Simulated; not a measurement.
HBrCl: results and run times by method

HBrCl has 3 atoms, and is taken here with a charge of −1 and with spin multiplicity 1. A run at the PBE0-D4/def2-SVPD level (76 basis functions) took 2.2 s, on 1 thread of an Arm Neoverse V1.

Neighbour distances: Br–Cl 2.45 Å, Cl–H 1.46 Å. Single points with forces, computed with an electronic-structure code.

Method   Basis                       Energy (hartree)  Wall time  Hardware
PBE-D4   def2-TZVPD (112 functions)  −3034.41564       1.9 s      1 thread, Arm Neoverse V2
PBE0-D4  def2-SVPD (76 functions)    −3034.07334       2.2 s      1 thread, Arm Neoverse V1

No ratio is drawn from the two times, since the runs differ in hardware and settings.

The PBE0-D4/def2-SVPD run was launched with:
    dft run input.yaml --threads 1 --pin off --max-ram 2560MiB --backend cpu --events-out ev --progress --plain --runs-dir out

Each time is the wall time of a single run on a shared host, where other jobs can slow it. The program was a development build of December 2026, and later builds may differ in speed. Unless noted, its times include a search for a lower state from other starts. Results belong to these settings; their convergence is not shown here.
